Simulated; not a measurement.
# Timings for C2H3LiMgSi: r²SCAN, CCSD(T) and more

C2H3LiMgSi has 8 atoms, and is taken here as neutral and with spin multiplicity 1. A run at the CCSD(T)/def2-TZVP level (163 basis functions) needed 35 s, on 2 threads of an Intel Xeon Platinum 8259CL (Cascade Lake).

Neighbour distances include: Si–C 1.82 Å, Mg–C 2.69 Å, Li–Mg 2.90 Å, C–C 1.24 Å. Single points, computed with an electronic-structure code. Each run used 2 threads of an Intel Xeon Platinum 8259CL (Cascade Lake).
- PBE0 (def2-TZVPD, 196 functions; also forces): 7.2 s; energy −574.73611 hartree, HOMO–LUMO gap 3.15 eV, dipole 4.01 D
- CCSD(T) (def2-TZVP, 163 functions; 8 frozen orbitals): 35 s; energy −574.18369 hartree, correlation energy −0.72000 hartree

No ratio is drawn from the two times, since the runs differ in settings.

Another geometry was used too. Neighbour distances include: Si–C 1.84 Å, Mg–C 2.65 Å, Li–Mg 2.54 Å, C–C 1.23 Å. Single point, run with an electronic-structure code. Settings: def2-SVP (88 functions); no search from other starts. r²SCAN-D4 took 1.7 s on 2 threads of an Intel Xeon Platinum 8259CL (Cascade Lake). Result: energy −574.70271 hartree.

The CCSD(T)/def2-TZVP run was launched with `dft run input.yaml --threads 2 --pin off --max-ram 4350MiB --events-out events.jsonl --progress --plain --runs-dir runs`.

Each time is the wall time of a single run on a host shared with other jobs, which makes it rough. The times of the program are those of a development build of December 2026. Unless noted, its times include a search for a lower state from other starts. The results hold for the settings shown, and need not be converged.
